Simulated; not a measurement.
# The cost of calculations on MgZn2

The system is a crystal of composition MgZn2. A run at the r²SCAN level (3 atoms, 14×14×14 k mesh) finished in 84 s, on 1 thread of an Intel Xeon at 2.5 GHz (Skylake/Cascade Lake). Every run below took under ten minutes.

Starting cell: 3 atoms, space group I4/mmm, edges of 4.951 Å, angles of 139.2°, 139.2° and 59.1°, 17.11 Å³ per atom. Relaxation of cell and atoms, computed with an electronic-structure code. Settings: plane waves to 420 eV with PAW; a 14×14×14 k mesh; no spin polarisation. PBE took 5.1 min on 1 thread of an Intel Xeon at 2.5 GHz (Skylake/Cascade Lake). Result: relaxed volume 17.17 Å³/atom, no gap.

Another cell: 3 atoms, space group I4/mmm, edges of 4.892 Å, angles of 138.2°, 138.2° and 60.6°, 17.17 Å³ per atom. Single point with forces and stress, run with an electronic-structure code. Settings: plane waves to 500 eV with PAW; a 14×14×14 k mesh; no spin polarisation. r²SCAN took 84 s on 1 thread of an Intel Xeon at 2.5 GHz (Skylake/Cascade Lake). Result: no gap, pressure −2.6 GPa, largest force 0.021 eV/Å.

The r²SCAN run was launched with `dft run input.yaml --threads 1 --pin off --max-ram 2560MiB --backend cpu --events-out ev --progress --plain --runs-dir out`.

Times are wall-clock times, each measured once on a shared host, where other jobs can slow it. The program was a development build of December 2026, and later builds may differ in speed. Results belong to these settings; their convergence is not shown here.
